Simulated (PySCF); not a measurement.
# How long does B3LYP take for CH2FO3S?

CH2FO3S (SMILES O=S(=O)(O)[CH]F) has 8 atoms, and is taken here as neutral and with spin multiplicity 2. A run at the B3LYP-D3(BJ)/def2-TZVP level (204 basis functions) finished in 39 s in PySCF, on 1 thread of an Intel Xeon at 2.5 GHz. Every run below took under a minute.

Neighbour distances include: S–O 1.44 to 1.62 Å, C–S 1.75 Å, C–F 1.31 Å, O–H 0.97 Å. Single points, computed with PySCF 2.14.0 (with in-house routines). Settings: unrestricted; density fitting. Each one ran with 1 thread of an Intel Xeon at 2.5 GHz.

| Method | Basis | Energy (hartree) | Dipole (D) | Wall time |
| --- | --- | --- | --- | --- |
| BLYP | cc-pVDZ (98 functions) | −762.80994 | 3.06 | 22 s |
| B3LYP-D3(BJ) | def2-TZVP (204 functions) | −763.12163 | 3.43 | 39 s |

No cost ratio is given, since the runs differ in settings.

Times are wall-clock times, each measured once on a host shared with other jobs, which makes it rough. The results hold for the settings shown, and need not be converged.
